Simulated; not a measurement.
# CH4CuGaSi: results and run times by method

CH4CuGaSi has 8 atoms, and is taken here as neutral and with spin multiplicity 1. A run at the r²SCAN-D4/def2-SVP level (115 basis functions) needed 1.3 s, on 2 threads of an Intel Xeon 6975P-C (Granite Rapids). Every run below took under ten seconds.

Neighbour distances include: Cu–Si 2.26 Å, Si–C 1.77 Å, Ga–H 1.87 Å, Cu–H 1.55 Å. No bond of normal length joins CH3CuSi and GaH, which come within 2.99 Å. Single points, run with an electronic-structure code. Each run used 2 threads of an Intel Xeon 6975P-C (Granite Rapids).

| Method | Basis | Energy (hartree) | HOMO–LUMO gap (eV) | Wall time | Notes |
| --- | --- | --- | --- | --- | --- |
| r²SCAN-D4 | def2-SVP (115 functions) | −3894.58105 | 1.59 | 1.3 s | no search from other starts |
| HF | STO-3G (54 functions) | −3846.24927 | – | 4.2 s |  |

No cost ratio is given, since the runs differ in settings.

The r²SCAN-D4/def2-SVP run was launched with `dft run input.yaml --threads 2 --pin off --max-ram 4350MiB --events-out events.jsonl --progress --plain --runs-dir runs`.

Times are wall-clock times, each measured once on a host shared with other jobs, which makes it rough. The times of the program are those of a development build of December 2026. Unless noted, its times include a search for a lower state from other starts. The results hold for the settings shown, and need not be converged.
